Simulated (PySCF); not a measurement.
# C5H10F2OSi at 2 levels of theory: results, times and hardware

C5H10F2OSi (SMILES COC1(C(F)F)C[SiH2]C1) has 19 atoms, and is taken here as neutral and with spin multiplicity 1. An NMR calculation at the PBE0/pcSseg-1 level (210 basis functions) finished in 38 s in PySCF, on 1 thread of an Arm Neoverse V1.

Neighbour distances include: Si–C 1.90 Å, C–F 1.35 Å, C–O 1.40 Å, C–C 1.53 to 1.56 Å. NMR calculations, run with PySCF 2.14.0 (with in-house routines). Settings: pcSseg-1 (210 functions); density fitting. Hardware for each run: 1 thread of an Arm Neoverse V1.
- PBE0 (continuum solvent, tetrahydrofuran): 38 s; mean C shielding 127.1 ppm, mean H shielding 28.17 ppm, HOMO–LUMO gap 8.01 eV
- ωB97X-D: 49 s; mean C shielding 127.1 ppm, mean H shielding 28.40 ppm, HOMO–LUMO gap 11.62 eV

No ratio is drawn from the two times, since the runs differ in settings.

Each time is the wall time of a single run on a shared host, where other jobs can slow it. The results hold for the settings shown, and need not be converged.
